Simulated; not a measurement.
# What PBE and CCSD(T) cost for C2H3SSi

C2H3SSi has 7 atoms, and is taken here with a charge of −1 and with spin multiplicity 1. A run at the CCSD(T)/def2-TZVPPD level (224 basis functions) finished in 1.7 min, on 2 threads of an Arm Neoverse V2.

Neighbour distances: C–S 1.74 Å, Si–C 1.65 to 1.75 Å, S–H 1.36 Å, C–H 1.09 Å. Single points, run with an electronic-structure code. Settings: def2-TZVPPD (224 functions). Each run used 2 threads of an Arm Neoverse V2.

| Method | Energy (hartree) | Correlation energy (hartree) | HOMO–LUMO gap (eV) | Wall time | Notes |
| --- | --- | --- | --- | --- | --- |
| PBE-D4 | −765.23200 | – | – | 3.0 s |  |
| r²SCAN-D4 | −765.54065 | – | – | 6.5 s |  |
| B3LYP-D4 | −765.69178 | – | – | 4.6 s |  |
| PBE0-D4 | −765.28500 | – | 3.80 | 4.4 s |  |
| ωB97M-V | −765.55968 | – | – | 15 s |  |
| CCSD(T) | −764.54884 | −0.71416 | – | 1.7 min | 12 frozen orbitals |

At the same numerical settings on the same kind of machine, r²SCAN-D4 took about 2.2 times as long as PBE-D4, ωB97M-V about 4.8 times and CCSD(T) about 34 times.

The CCSD(T) run was launched with `dft run in.yaml --threads 2 --pin off --events-out ev --progress --plain --max-ram 4352MiB`.

Times are wall-clock times, each measured once on a shared host, where other jobs can slow it. The times of the program are those of a development build of December 2026. Unless noted, its times include a search for a lower state from other starts. The results hold for the settings shown, and need not be converged.
